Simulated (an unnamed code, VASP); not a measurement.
What PBE and G₀W₀@PBE cost for Na3P

The system is a crystal of composition Na3P. A run at the G₀W₀@PBE level (4 atoms, 4×4×4 k mesh) needed 13 min in the unnamed code, on 2 threads of an Arm Neoverse N1.

Cell: 4 atoms, space group Fm-3m, edges of 4.891 Å, angles of 60°, 20.68 Å³ per atom. Single points, computed with the unnamed code. Settings: no spin polarisation.

Method       Basis                                k mesh  Gap (eV)  Pressure (GPa)  Correlation energy (eV/atom)  Wall time  Hardware                                            Notes
PBE          PAW, 420 eV                          6×6×6   0.69      0.9             –                             4.2 s      2 threads, Arm Neoverse N1                          also forces, stress, bands on a path and fields on a grid
r²SCAN       PAW, 500 eV                          6×6×6   1.31      0.0             –                             5.3 s      2 threads, Arm Neoverse N1                          also forces, stress and bands on a path
HF           PAW, 420 eV                          4×4×4   6.83      1.7             –                             61 s       2 threads, Arm Neoverse N1                          also forces, stress and bands on a path
HSE06        PAW, 420 eV                          4×4×4   1.37      0.1             –                             56 s       2 threads, Arm Neoverse N1                          also forces, stress and bands on a path
PBE0         PAW, 420 eV                          4×4×4   2.00      0.1             –                             55 s       2 threads, Arm Neoverse N1                          also forces, stress and bands on a path
RPA@PBE      norm-conserving potentials, 1197 eV  4×4×4   –         –               −9.027                        4.1 min    1 × NVIDIA H100 + 2 threads, AMD EPYC 7R13 (Zen 3)  response to 222 eV, extrapolated
G₀W₀@LDA     PAW, 420 eV                          4×4×4   1.18      –               –                             70 s       2 threads, Arm Neoverse V2                          311 empty bands; screening to 140 eV; contour deformation
G₀W₀@PBE     PAW, 420 eV                          4×4×4   1.30      –               –                             13 min     2 threads, Arm Neoverse N1                          612 empty bands; screening to 220 eV; contour deformation
G₀W₀@r²SCAN  PAW, 500 eV                          4×4×4   1.74      –               –                             70 s       2 threads, Arm Neoverse V2                          311 empty bands; screening to 140 eV; contour deformation

At the same numerical settings on the same kind of machine, PBE0 took about 0.90 times as long as HF. A ratio under one can come from fewer iterations or a quieter host. No ratio to HF is drawn for some of the others, since the runs differ in hardware or settings. The 1.18 eV of G₀W₀@LDA is a quasiparticle gap; its starting point has 0.51 eV.

The starting cell is the same as above. Relaxation of cell and atoms, run with VASP 6.6.1. Settings: plane waves to 500 eV with PAW (Na_pv, P); a 4×4×4 k mesh; no spin polarisation. HSE06 result: relaxed volume 20.77 Å³/atom, gap 1.33 eV.

HSE06 includes a first relaxation with PBE.

Starting cell: 4 atoms, space group Fm-3m, edges of 4.944 Å, angles of 60°, 21.36 Å³ per atom. Relaxations of cell and atoms, run with the unnamed code. Settings: a 6×6×6 k mesh; no spin polarisation. Hardware for each run: 2 threads of an Arm Neoverse N1.

Method  Basis        Relaxed volume (Å³/atom)  Gap (eV)  Wall time
LDA     PAW, 420 eV  19.61                     0.75      6.3 s
r²SCAN  PAW, 500 eV  20.68                     1.31      15 s

No cost ratio is given, since the runs differ in settings.

The G₀W₀@PBE run was launched with:
    dft run input.yaml --threads 2 --pin off --max-ram 2211MiB --backend cpu --events-out ev --progress --plain --runs-dir out

Each time is the wall time of a single run on a host shared with other jobs, which makes it rough. Other jobs may have used the GPU too. The times of the unnamed code are those of a development build of December 2026. Gaps are read on the k mesh, which can miss the band edges. The results hold for the settings shown, and need not be converged.
